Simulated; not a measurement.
# The cost of calculations on Li7Nb8CO24

The system is a supercell of composition Li7Nb8CO24. A run at the HSE06 level (40 atoms, 1×1×1 shifted k mesh) finished in 3.1 min, on 8 threads of an Intel Xeon at 2.5 GHz (Skylake/Cascade Lake), building on an earlier run. Every run below took under five minutes.

Cell: 40 atoms, edges of 5.550, 11.101 and 11.101 Å, angles of 55.7°, 10.90 Å³ per atom. Single points with forces, computed with an electronic-structure code. Settings: a 1×1×1 shifted k mesh; spin-polarised; total moment held. Hardware for each run: 8 threads of an Intel Xeon at 2.5 GHz (Skylake/Cascade Lake).
- PBE (plane waves to 550 eV with PAW (an earlier set)): 21 s; gap 0.33 eV, largest force 0.035 eV/Å, net moment 1.00 μB
- r²SCAN (plane waves to 500 eV with PAW (an earlier set)): 36 s; gap 0.50 eV, largest force 0.877 eV/Å, net moment 1.00 μB
- HSE06 (plane waves to 420 eV with PAW (an earlier set); started from an earlier run; also populations, field gradients and analysis of states): 3.1 min; gap 1.10 eV, largest force 1.703 eV/Å, net moment 1.00 μB

No ratio to PBE is drawn for r²SCAN or HSE06, since the runs differ in settings. At one k point in this cell, the results of HSE06 may be off.

The HSE06 run was launched with `dft run input.yaml --threads 8 --pin off --max-ram 19783MiB --backend cpu --events-out ev --progress --plain --runs-dir out`.

Each time is the wall time of a single run on a host shared with other jobs, which makes it rough. The program was a development build of December 2026, and later builds may differ in speed. With spin, its times can include a search for a lower state. Gaps lie between the cell's highest filled and lowest empty level on the k mesh. The 1×1×1 mesh is coarse, and a denser one would cost more. Results belong to these settings; their convergence is not shown here.
